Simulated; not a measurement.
# B15As16: results and run times by method

The system is a supercell of composition B15As16. A run at the HSE06 level (31 atoms, 1×1×1 shifted k mesh) took 79 s, on 8 threads of an Intel Xeon Platinum 8259CL (Cascade Lake), building on an earlier run. Every run below took under five minutes.

Cell: 31 atoms, edges of 8.330 Å, angles of 109.5°, 14.35 Å³ per atom. Single points with forces, run with an electronic-structure code. Settings: a 1×1×1 shifted k mesh; spin-polarised; total moment held. Hardware for each run: 8 threads of an Intel Xeon Platinum 8259CL (Cascade Lake).
- PBE (plane waves to 550 eV with PAW (an earlier set)): 13 s; gap 0.30 eV, largest force 0.003 eV/Å, net moment 1.00 μB
- r²SCAN (plane waves to 500 eV with PAW (an earlier set)): 15 s; gap 0.55 eV, largest force 0.227 eV/Å, net moment 1.00 μB
- HSE06 (plane waves to 420 eV with PAW (an earlier set); started from an earlier run; also populations, field gradients and analysis of states): 79 s; largest force 0.309 eV/Å

No ratio to PBE is drawn for r²SCAN or HSE06, since the runs differ in settings. At one k point in this cell, the results of HSE06 may be off.

The HSE06 run was launched with `dft run input.yaml --threads 8 --pin off --max-ram 18841MiB --backend cpu --events-out ev --progress --plain --runs-dir out`.

Each time is the wall time of a single run on a shared host, where other jobs can slow it. The times of the program are those of a development build of December 2026. With spin, its times can include a search for a lower state. Gaps lie between the cell's highest filled and lowest empty level on the k mesh. The 1×1×1 mesh is coarse, and a denser one would cost more. The results hold for the settings shown, and need not be converged.
